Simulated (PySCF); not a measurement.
# C5H5Tb at 2 levels of theory: results, times and hardware

C5H5Tb has 11 atoms, and is taken here with a charge of +2 and with spin multiplicity 1. A run at the M06-L level (128 basis functions) needed 14 s in PySCF, on 2 threads of an Arm Neoverse V2, building on an earlier run. Every run below took under a minute.

Neighbour distances: Tb–C 2.52 Å, C–C 1.42 Å, C–H 1.10 Å. Single points with forces, run with PySCF 2.14.0. Settings: Tb lcecp-1-SVP with ECP54, C def2-SVP, H def2-SVP (128 functions); density fitting; 8 f electrons in the core, outside the multiplicity; started from an earlier run. Each run used 2 threads of an Arm Neoverse V2.

| Method | Energy (hartree) | HOMO–LUMO gap (eV) | Wall time |
| --- | --- | --- | --- |
| BP86 | −229.31125 | 3.02 | 8.9 s |
| M06-L | −229.24878 | 3.50 | 14 s |

No ratio is drawn from the two times, because of a start from an earlier run.

The M06-L run was launched with `OMP_NUM_THREADS=2 python run.py`.

Times are wall-clock times, each measured once on a host shared with other jobs, which makes it rough. The results hold for the settings shown, and need not be converged.
